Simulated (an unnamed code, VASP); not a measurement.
# The cost of calculations on SrTa2As4

The system is a crystal of composition SrTa2As4. A relaxation of cell and atoms at the r²SCAN+rVV10 level (7 atoms, 6×6×6 k mesh) finished in 91 s in the unnamed code, on 4 threads of an Arm Neoverse V1.

Starting cell: 7 atoms, space group R-3m, edges of 11.300 Å, angles of 22°, 25.42 Å³ per atom. Relaxation of cell and atoms, computed with the unnamed code. Settings: plane waves to 500 eV with PAW; a 6×6×6 k mesh; no spin polarisation. r²SCAN+rVV10 took 91 s on 4 threads of an Arm Neoverse V1. Result: relaxed volume 26.24 Å³/atom, no gap.

The cell is the same as at the start above. Single point with forces and stress, run with VASP 6.6.1. Settings: plane waves to 500 eV with PAW (As, Sr_sv, Ta_pv); a 6×6×6 k mesh; no spin polarisation; PBEsol. Result: no gap, pressure 0.3 GPa, largest force 0.036 eV/Å.

The r²SCAN+rVV10 run was launched with `dft run input.yaml --threads 4 --pin off --max-ram 4608MiB --backend cpu --events-out ev --progress --plain --runs-dir out`.

Each time is the wall time of a single run on a host shared with other jobs, which makes it rough. The times of the unnamed code are those of a development build of December 2026. The results hold for the settings shown, and need not be converged.
